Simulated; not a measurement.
# CsZnBr3: results and run times by method

The system is a crystal of composition CsZnBr3. A run at the HSE06 level (5 atoms, 2×2×2 k mesh) finished in 7.9 s, on 4 threads of an Arm Neoverse V2. Every run below took under ten seconds.

Cell: 5 atoms, space group Pm-3m, edges of 5.307 Å, angles of 90°, 29.89 Å³ per atom. Single points with forces and stress, run with an electronic-structure code. Settings: no spin polarisation.

| Method | Basis | k mesh | Gap (eV) | Pressure (GPa) | Wall time | Hardware | Notes |
| --- | --- | --- | --- | --- | --- | --- | --- |
| PBE | PAW, 420 eV | 6×6×6 | 0.15 | 1.2 | 3.4 s | 2 threads, Arm Neoverse V1 | also bands on a path |
| r²SCAN | PAW, 500 eV | 4×4×4 | 0.72 | 0.0 | 4.4 s | 2 threads, Arm Neoverse V1 |  |
| HSE06 | PAW, 420 eV | 2×2×2 | 1.32 | 0.7 | 7.9 s | 4 threads, Arm Neoverse V2 | also fields on a grid |

No ratio to PBE is drawn for r²SCAN or HSE06, since the runs differ in hardware or settings.

The HSE06 run was launched with `dft run input.yaml --threads 4 --pin off --max-ram 4608MiB --backend cpu --events-out ev --progress --plain --runs-dir out`.

Each time is the wall time of a single run on a shared host, where other jobs can slow it. The times of the program are those of a development build of December 2026. Gaps are read on the k mesh, which can miss the band edges. Results belong to these settings; their convergence is not shown here.
